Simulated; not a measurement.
# C4B3 at 5 levels of theory: results, times and hardware

C4B3 has 7 atoms, and is taken here as neutral and with spin multiplicity 2. A run at the PBE0-D4/def2-TZVP level (217 basis functions) took 12 s, on 4 threads of an Arm Neoverse V2, building on an earlier run.

Neighbour distances: C–C 1.39 to 1.56 Å, B–C 1.46 to 1.53 Å, B–B 1.82 Å. Single points, computed with an electronic-structure code. Settings: def2-TZVP (217 functions); unrestricted; no search from other starts; started from an earlier run. Each run used 4 threads of an Arm Neoverse V2.
- PBE-D4 (also forces): 8.0 s; energy −226.36159 hartree, dipole 0.86 D
- r²SCAN-D4: 17 s; energy −226.52514 hartree
- HF: 7.5 s; energy −225.21766 hartree
- CAM-B3LYP-D4: 13 s; energy −226.50822 hartree
- PBE0-D4: 12 s; energy −226.36978 hartree

No ratio to PBE-D4 is drawn for r²SCAN-D4, CAM-B3LYP-D4 or PBE0-D4, since the runs differ in settings. ⟨S²⟩ of the unrestricted determinant reaches 1.35, against 0.75 for a pure spin state.

The PBE0-D4 run was launched with `dft run in.yaml --threads 4 --pin off --events-out ev --progress --plain --max-ram 4787MiB`.

Times are wall-clock times, each measured once on a host shared with other jobs, which makes it rough. The program was a development build of December 2026, and later builds may differ in speed. The results hold for the settings shown, and need not be converged.
